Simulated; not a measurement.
# What PBE and PBE0 cost for Al7

Al7 has 7 atoms, and is taken here with a charge of −1 and with spin multiplicity 1. A run at the PBE0-D4/def2-TZVPD level (301 basis functions) finished in 7.5 s, on 4 threads of an Intel Xeon 6975P-C (Granite Rapids). Every run below took under ten seconds.

Neighbour distances: Al–Al 2.57 to 2.89 Å. Single points, run with an electronic-structure code. Settings: def2-TZVPD (301 functions); no search from other starts. Each one ran with 4 threads of an Intel Xeon 6975P-C (Granite Rapids).

| Method | Energy (hartree) | HOMO–LUMO gap (eV) | Wall time | Notes |
| --- | --- | --- | --- | --- |
| PBE-D4 | −1696.25832 | 0.27 | 4.0 s | started from an earlier run |
| r²SCAN-D4 | −1696.97862 | 0.33 | 7.5 s | started from an earlier run |
| PBE0-D4 | −1696.38340 | 1.32 | 7.5 s |  |

No ratio to PBE-D4 is drawn for r²SCAN-D4 or PBE0-D4, because of different settings or a start from an earlier run.

The PBE0-D4 run was launched with `dft run in.yaml --threads 4 --pin off --events-out ev --progress --plain --max-ram 4787MiB`.

Each time is the wall time of a single run on a host shared with other jobs, which makes it rough. The times of the program are those of a development build of December 2026. The results hold for the settings shown, and need not be converged.
